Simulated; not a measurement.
CH3F2OSc: results and run times by method

CH3F2OSc has 8 atoms, and is taken here as neutral and with spin multiplicity 3, which need not be its ground state. A run at the r²SCAN-D4/def2-SVP level (102 basis functions) needed 2.5 s, on 2 threads of an Intel Xeon 6975P-C (Granite Rapids).

Neighbour distances: Sc–O 1.95 Å, C–F 1.34 Å, C–O 1.25 Å, Sc–H 1.79 to 1.91 Å. Single points, computed with an electronic-structure code. Settings: unrestricted. Hardware for each run: 2 threads of an Intel Xeon 6975P-C (Granite Rapids).

Method     Basis                     Energy (hartree)  Wall time  Notes
r²SCAN-D4  def2-SVP (102 functions)  −1074.87283       2.5 s      no search from other starts
HF         STO-3G (41 functions)     −1061.12733       0.50 s

No cost ratio is given, since the runs differ in settings.

The r²SCAN-D4/def2-SVP run was launched with:
    dft run input.yaml --threads 2 --pin off --max-ram 5220MiB --events-out events.jsonl --progress --plain --runs-dir runs

Times are wall-clock times, each measured once on a host shared with other jobs, which makes it rough. The times of the program are those of a development build of December 2026. Unless noted, its times include a search for a lower state from other starts. The results hold for the settings shown, and need not be converged.
